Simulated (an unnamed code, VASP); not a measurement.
# The cost of calculations on ZrNbN3

The system is a crystal of composition ZrNbN3. A relaxation of cell and atoms at the r²SCAN+rVV10 level (10 atoms, 6×6×6 k mesh) needed 93 s in the unnamed code, on 4 threads of an Arm Neoverse V1.

Starting cell: 10 atoms, space group R3c, edges of 5.688 Å, angles of 56.6°, 11.99 Å³ per atom. Relaxation of cell and atoms, run with the unnamed code. Settings: plane waves to 500 eV with PAW; a 6×6×6 k mesh; no spin polarisation. r²SCAN+rVV10 took 93 s on 4 threads of an Arm Neoverse V1. Result: relaxed volume 12.15 Å³/atom, gap 1.79 eV.

The cell is the same as at the start above. Single point with forces, stress and fields on a grid, computed with VASP 6.6.1. Settings: plane waves to 600 eV with PAW (N, Nb_sv, Zr_sv); a 6×6×6 k mesh; no spin polarisation; PBEsol. Result: gap 1.40 eV, pressure −0.1 GPa, largest force 0.033 eV/Å.

The r²SCAN+rVV10 run was launched with `dft run input.yaml --threads 4 --pin off --max-ram 4608MiB --backend cpu --events-out ev --progress --plain --runs-dir out`.

Each time is the wall time of a single run on a shared host, where other jobs can slow it. The times of the unnamed code are those of a development build of December 2026. Gaps are read on the k mesh, which can miss the band edges. The results hold for the settings shown, and need not be converged.
